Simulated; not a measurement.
# C3HClFNSe: results and run times by method

C3HClFNSe (SMILES Fc1cc(Cl)[se]n1) has 8 atoms, and is taken here as neutral and with spin multiplicity 1. A run at the CCSD(T)/def2-SVP level (125 basis functions) needed 32 s, on 2 threads of an Intel Xeon at 2.7 GHz. Every run below took under a minute.

Neighbour distances include: N–Se 1.83 Å, C–Se 1.89 Å, C–Cl 1.71 Å, C–F 1.34 Å. Single points, run with an electronic-structure code. Hardware for each run: 2 threads of an Intel Xeon at 2.7 GHz.
- MP2 (def2-TZVPP, 259 functions; 19 frozen orbitals): 17 s; energy −3128.85949 hartree, correlation energy −1.37224 hartree
- CCSD(T) (def2-SVP, 125 functions; 19 frozen orbitals): 32 s; energy −3127.86506 hartree, correlation energy −1.16090 hartree

No ratio is drawn from the two times, since the runs differ in settings.

Another geometry was used too. Neighbour distances include: N–Se 1.77 Å, C–Se 1.87 Å, C–Cl 1.70 Å, C–F 1.33 Å. Single point, computed with an electronic-structure code. Settings: def2-SVP (125 functions); no search from other starts. r²SCAN-D4 took 3.3 s on 2 threads of an Intel Xeon at 2.7 GHz. Result: energy −3130.42999 hartree.

The CCSD(T)/def2-SVP run was launched with `dft run input.yaml --threads 2 --pin off --max-ram 4350MiB --events-out events.jsonl --progress --plain --runs-dir runs`.

Each time is the wall time of a single run on a host shared with other jobs, which makes it rough. The program was a development build of December 2026, and later builds may differ in speed. Unless noted, its times include a search for a lower state from other starts. Results belong to these settings; their convergence is not shown here.
